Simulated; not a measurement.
# Timings for AgCd3: PBE and r²SCAN

The system is a crystal of composition AgCd3. A relaxation of cell and atoms at the r²SCAN level (4 atoms, 4×4×4 k mesh) took 21 s, on 1 thread of an Arm Neoverse V2. Every run below took under five minutes.

Starting cell: 4 atoms, space group Fm-3m, edges of 4.958 Å, angles of 60°, 21.54 Å³ per atom. Relaxations of cell and atoms, run with an electronic-structure code. Settings: no spin polarisation.
- PBE (plane waves to 420 eV with PAW; 12×12×12 mesh): 75 s on 1 thread of an Arm Neoverse V1; relaxed volume 20.67 Å³/atom, no gap
- r²SCAN (plane waves to 500 eV with PAW; 4×4×4 mesh): 21 s on 1 thread of an Arm Neoverse V2; relaxed volume 19.83 Å³/atom, no gap

No ratio is drawn from the two times, since the runs differ in hardware and settings.

The r²SCAN run was launched with `dft run input.yaml --threads 1 --pin off --max-ram 2560MiB --backend cpu --events-out ev --progress --plain --runs-dir out`.

Each time is the wall time of a single run on a host shared with other jobs, which makes it rough. The program was a development build of December 2026, and later builds may differ in speed. Results belong to these settings; their convergence is not shown here.
